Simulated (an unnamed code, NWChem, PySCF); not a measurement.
The cost of calculations on C5H4O2

C5H4O2 (SMILES O=c1ccocc1) has 11 atoms, and is taken here as neutral and with spin multiplicity 1. A run at the CCSD(T)/def2-TZVPP level (273 basis functions) finished in 1.9 min in the unnamed code, on 4 threads of an Arm Neoverse V1.

Neighbour distances: C–O 1.22 to 1.35 Å, C–C 1.34 to 1.46 Å, C–H 1.08 Å. Single points, run with the unnamed code. Hardware for each run: 4 threads of an Arm Neoverse V1.

Method      Basis                       Energy (hartree)  Correlation energy (hartree)  HOMO–LUMO gap (eV)  Dipole (D)  Wall time  Notes
LDA         def2-TZVPP (273 functions)  −340.66715        –                             3.27                –           1.7 s
BLYP-D4     def2-TZVPP (273 functions)  −343.42316        –                             3.38                –           2.9 s
B97M-V      def2-TZVPP (273 functions)  −343.45696        –                             4.05                –           12 s
r²SCAN-D4   def2-TZVPP (273 functions)  −343.31093        –                             3.80                4.07        6.5 s      also forces
HSE06-D4    def2-TZVPP (273 functions)  −343.09180        –                             5.15                –           4.2 s
PBE0-D4     def2-TZVPP (273 functions)  −343.10937        –                             5.94                –           3.7 s
r²SCANh-D4  def2-TZVPP (273 functions)  −343.28993        –                             4.77                –           6.5 s
B2PLYP      def2-TZVPP (273 functions)  −343.22778        –                             –                   –           8.0 s      7 frozen orbitals
MP2         def2-QZVPP (519 functions)  −342.82863        −1.31404                      –                   –           37 s       7 frozen orbitals
RPA@PBE     def2-TZVPP (273 functions)  −343.33223        −1.91040                      –                   –           9.0 s      7 frozen orbitals
CCSD(T)     def2-TZVPP (273 functions)  −342.80601        −1.30635                      –                   –           1.9 min    7 frozen orbitals

At the same numerical settings on the same kind of machine, B2PLYP/def2-TZVPP took about 4.7 times as long as LDA/def2-TZVPP, RPA@PBE/def2-TZVPP about 5.3 times and CCSD(T)/def2-TZVPP about 68 times. No ratio to LDA/def2-TZVPP is drawn for r²SCAN-D4/def2-TZVPP or MP2/def2-QZVPP, since the runs differ in settings.

Neighbour distances at the start: C–O 1.23 to 1.36 Å, C–C 1.36 to 1.48 Å, C–H 1.10 Å. Geometry optimisations, run with the unnamed code.

Method     Basis                       Energy (hartree)  Dipole (D)  Wall time  Hardware
PBE-D4     def2-SVP (118 functions)    −342.72082        3.66        3.7 s      4 threads, Intel Xeon Platinum 8488C (Sapphire Rapids)
r²SCAN-D4  def2-TZVPP (273 functions)  −343.31119        4.07        39 s       4 threads, Arm Neoverse V2
B3LYP-D4   def2-TZVPP (273 functions)  −343.51045        4.03        33 s       4 threads, Arm Neoverse V2

No ratio to PBE-D4/def2-SVP is drawn for r²SCAN-D4/def2-TZVPP or B3LYP-D4/def2-TZVPP, since the runs differ in hardware and settings.

Neighbour distances: C–O 1.22 to 1.35 Å, C–C 1.34 to 1.46 Å, C–H 1.08 Å. Single points with forces, run with PySCF 2.14.0. Hardware for each run: 1 thread of an Intel Xeon at 2.5 GHz (Skylake/Cascade Lake).

Method  Basis                     Energy (hartree)  Correlation energy (hartree)  HOMO–LUMO gap (eV)  Dipole (D)  Notes
r²SCAN  3-21G (71 functions)      −341.27422        –                             3.77                3.48
HF      def2-SVP (118 functions)  −341.10199        –                             12.70               4.20
PBE0    def2-SVP (118 functions)  −342.71622        –                             5.94                3.78
MP2     6-311G** (150 functions)  −342.50050        −1.05599                      –                   –           7 frozen orbitals

The geometry is the same as just above. Single points with forces, run with NWChem 7.3.0. Settings: def2-SVP (118 functions). Hardware for each run: 1 thread of an Intel Xeon 6975P-C (Granite Rapids).

Method  Energy (hartree)  Correlation energy (hartree)  HOMO–LUMO gap (eV)  Dipole (D)  Notes
PBE     −342.70791        –                             –                   –
HF      −341.10199        –                             –                   –
PBE0    −342.71622        –                             5.94                3.78
MP2     −342.09496        −0.99297                      –                   –           7 frozen orbitals

The CCSD(T)/def2-TZVPP run was launched with:
    dft run in.yaml --threads 4 --pin off --events-out ev --progress --plain --max-ram 10444MiB

Each time is the wall time of a single run on a shared host, where other jobs can slow it. The unnamed code was a development build of December 2026, and later builds may differ in speed. Unless noted, its times include a search for a lower state from other starts. Results belong to these settings; their convergence is not shown here.
